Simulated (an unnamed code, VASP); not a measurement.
# RuF2: results and run times by method

The system is a slab of composition RuF2. A run at the HSE06 level (3 atoms, 6×6×1 k mesh) needed 36 s in the unnamed code, on one NVIDIA H100 GPU and 2 threads of an AMD EPYC 7R13 (Zen 3).

Cell: 3 atoms, edges of 3.227, 3.227 and 28.418 Å, angles of 90°, 90° and 120°. Single points with forces, stress and bands on a path, computed with the unnamed code. Settings: no spin polarisation.

| Method | Basis | k mesh | Gap (eV) | Largest force (eV/Å) | Wall time | Hardware | Notes |
| --- | --- | --- | --- | --- | --- | --- | --- |
| PBE | PAW, 420 eV | 12×12×1 | 0.87 | 0.153 | 3.2 s | 2 threads, AMD EPYC 7R13 (Zen 3) |  |
| r²SCAN | PAW, 500 eV | 12×12×1 | 1.52 | 0.000 | 6.8 s | 2 threads, AMD EPYC 7R13 (Zen 3) |  |
| HF | PAW, 420 eV | 6×6×1 | 11.61 | 0.275 | 25 s | 1 × NVIDIA H100 + 2 threads, AMD EPYC 7R13 (Zen 3) | also fields on a grid |
| HSE06 | PAW, 420 eV | 6×6×1 | 3.32 | 0.080 | 36 s | 1 × NVIDIA H100 + 2 threads, AMD EPYC 7R13 (Zen 3) | also fields on a grid |
| PBE0 | PAW, 420 eV | 6×6×1 | 4.13 | 0.071 | 45 s | 1 × NVIDIA H100 + 2 threads, AMD EPYC 7R13 (Zen 3) |  |

No ratio to PBE is drawn for r²SCAN, HSE06 or PBE0, since the runs differ in hardware or settings.

Another structure of this composition, at the start: 3 atoms, edges of 3.263, 3.263 and 28.418 Å, angles of 90°, 90° and 120°. Relaxations of the atoms and part of the cell, computed with the unnamed code. Settings: a 12×12×1 k mesh; no spin polarisation. Hardware for each run: one NVIDIA H100 GPU and 2 threads of an AMD EPYC 7R13 (Zen 3).

| Method | Basis | Gap (eV) | Wall time |
| --- | --- | --- | --- |
| LDA | PAW, 420 eV | 0.74 | 20 s |
| r²SCAN | PAW, 500 eV | 1.52 | 23 s |

No ratio is drawn from the two times, since the runs differ in settings.

Cell: 3 atoms, edges of 3.227, 3.227 and 28.418 Å, angles of 90°, 90° and 120°. Single points with forces and stress, run with VASP 6.6.1. Settings: plane waves to 520 eV with PAW (F, Ru_pv); no spin polarisation.

| Method | k mesh | Gap (eV) | Largest force (eV/Å) | Hardware | Notes |
| --- | --- | --- | --- | --- | --- |
| PBE | 12×12×1 | 0.87 | 0.183 | 1 MPI rank, AMD EPYC 9R14 (Zen 4) |  |
| r²SCAN | 12×12×1 | 1.50 | 0.070 | 1 MPI rank, AMD EPYC 9R14 (Zen 4) |  |
| HF | 6×6×1 | 11.42 | 0.368 | 1 MPI rank, AMD EPYC (Zen 5) | also fields on a grid |
| PBE0 | 6×6×1 | 4.13 | 0.021 | 1 MPI rank, Intel Xeon |  |

The gap is 0.63 eV wider with r²SCAN than with PBE.

The starting cell is the same as just above. Relaxation of the atoms and part of the cell, run with the unnamed code. Settings: plane waves to 420 eV with PAW; a 6×6×1 k mesh; no spin polarisation. HSE06 took 37 s on one NVIDIA H100 GPU and 2 threads of an AMD EPYC 7R13 (Zen 3). Result: gap 3.30 eV.

Each step of the PBE0 (VASP) run was launched with `mpirun -np 1 vasp_std > vasp.out`.

Each time is the wall time of a single run on a shared host, where other jobs can slow it. Other jobs may have used the GPU too. The times of the unnamed code are those of a development build of December 2026. Gaps lie between the cell's highest filled and lowest empty level on the k mesh. Results belong to these settings; their convergence is not shown here.
